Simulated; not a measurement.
Timings for CH6BNaSe: r²SCAN, CCSD(T) and more

CH6BNaSe has 10 atoms, and is taken here as neutral and with spin multiplicity 1. A run at the CCSD(T)/def2-SVP level (105 basis functions) took 10 s, on 2 threads of an Arm Neoverse V2. Every run below took under a minute.

Neighbour distances include: Na–Se 2.73 Å, C–Se 1.95 Å, B–Se 2.10 Å, Na–B 2.45 Å. Single points, run with an electronic-structure code. Hardware for each run: 2 threads of an Arm Neoverse V2.

Method   Basis                       Energy (hartree)  Correlation energy (hartree)  Wall time  Notes
MP2      def2-TZVPP (226 functions)  −2628.56941       −0.77145                      4.5 s      12 frozen orbitals
CCSD(T)  def2-SVP (105 functions)    −2627.93221       −0.56246                      10 s       12 frozen orbitals

No ratio is drawn from the two times, since the runs differ in settings.

Another geometry was used too. Neighbour distances include: Na–Se 2.68 Å, C–Se 1.95 Å, B–Se 2.10 Å, Na–B 2.43 Å. Single point, run with an electronic-structure code. Settings: def2-SVP (105 functions); no search from other starts. r²SCAN-D4 took 1.9 s on 2 threads of an Arm Neoverse V2. Result: energy −2629.96729 hartree.

The CCSD(T)/def2-SVP run was launched with:
    dft run input.yaml --threads 2 --pin off --max-ram 4350MiB --events-out events.jsonl --progress --plain --runs-dir runs

Times are wall-clock times, each measured once on a host shared with other jobs, which makes it rough. The program was a development build of December 2026, and later builds may differ in speed. Unless noted, its times include a search for a lower state from other starts. The results hold for the settings shown, and need not be converged.
